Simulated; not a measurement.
# C2H5BO2 at 2 levels of theory: results, times and hardware

C2H5BO2 has 10 atoms, and is taken here with a charge of +1 and with spin multiplicity 2. A run at the HSE06-D3(BJ)/aug-cc-pVTZ level (345 basis functions) needed 64 s, on 2 threads of an Intel Xeon Platinum 8488C (Sapphire Rapids).

Neighbour distances include: C–O 1.19 to 1.35 Å, B–O 1.38 Å, B–C 1.55 Å, C–H 1.09 to 1.10 Å. Single points with forces, run with an electronic-structure code. Hardware for each run: 2 threads of an Intel Xeon Platinum 8488C (Sapphire Rapids).
- HSE06-D3(BJ) (aug-cc-pVTZ, 345 functions; restricted open-shell): 64 s; energy −253.95649 hartree
- PBE0-D3(BJ)-ATM (def2-mTZVP, 120 functions; unrestricted): 10 s; energy −253.96076 hartree

No cost ratio is given, since the runs differ in settings.

The HSE06-D3(BJ)/aug-cc-pVTZ run was launched with `dft run in.yaml --threads 2 --pin off --events-out ev --progress --plain --max-ram 4352MiB`.

Times are wall-clock times, each measured once on a host shared with other jobs, which makes it rough. The program was a development build of December 2026, and later builds may differ in speed. Unless noted, its times include a search for a lower state from other starts. The results hold for the settings shown, and need not be converged.
